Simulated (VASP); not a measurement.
# How long does r²SCAN take for Pd5ZnSe?

The system is a slab of composition Pd5ZnSe. A run at the r²SCAN level (7 atoms, 5×3×1 shifted k mesh) finished in 16 min in VASP, with 1 MPI rank on an AMD EPYC (Zen 5).

Cell: 7 atoms, edges of 7.101, 4.042 and 13.858 Å, angles of 90°, 90° and 90.5°. Single point with forces, stress and fields on a grid, computed with VASP 6.6.1. Settings: plane waves to 520 eV with PAW (Pd, Se, Zn); a 2×4×1 k mesh; no spin polarisation. PBE took 3.9 min with 1 MPI rank on an Intel Xeon Platinum 8488C (Sapphire Rapids). Result: no gap, largest force 1.579 eV/Å.

The forces show that the atoms are well away from equilibrium.

Another structure of this composition: 7 atoms, edges of 3.852, 6.952 and 13.791 Å, angles of 90°, 90° and 87°. Single point with forces, stress and populations, computed with VASP 6.6.1. Settings: plane waves to 440 eV with PAW (Pd, Se, Zn); a 5×3×1 shifted k mesh; spin-polarised. r²SCAN took 16 min with 1 MPI rank on an AMD EPYC (Zen 5). Result: gap 0.05 eV, largest force 1.787 eV/Å.

The forces show that the atoms are well away from equilibrium. The time of r²SCAN includes a first step with PBE, which took 4.8 min.

Each step of the r²SCAN run was launched with `mpirun -np 1 vasp_std > vasp.out`.

Each time is the wall time of a single run on a shared host, where other jobs can slow it. Gaps lie between the cell's highest filled and lowest empty level on the k mesh. The 2×4×1 mesh is coarse, and a denser one would cost more. The results hold for the settings shown, and need not be converged.
